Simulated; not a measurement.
# How long does HSE06 take for Be9Se9?

The system is a slab of composition Be9Se9. A run at the HSE06 level (18 atoms, 6×4×1 k mesh) took 4.1 min, on 4 threads of an Intel Xeon 6975P-C (Granite Rapids).

Cell: 18 atoms, edges of 3.661, 5.177 and 28.644 Å, angles of 90°. Single points with fields on a grid, run with an electronic-structure code. Settings: plane waves to 420 eV with PAW (an earlier set); no spin polarisation. Each run used 4 threads of an Intel Xeon 6975P-C (Granite Rapids).

| Method | k mesh | Gap (eV) | Largest force (eV/Å) | Wall time | Notes |
| --- | --- | --- | --- | --- | --- |
| PBE | 12×8×1 | 2.30 | 0.011 | 37 s | also forces |
| HSE06 | 6×4×1 | 3.15 | – | 4.1 min |  |

No ratio is drawn from the two times, since the runs differ in settings.

The HSE06 run was launched with `dft run input.yaml --threads 4 --pin off --max-ram 10240MiB --backend cpu --events-out ev --progress --plain --runs-dir out`.

Each time is the wall time of a single run on a shared host, where other jobs can slow it. The times of the program are those of a development build of December 2026. Gaps lie between the cell's highest filled and lowest empty level on the k mesh. The results hold for the settings shown, and need not be converged.
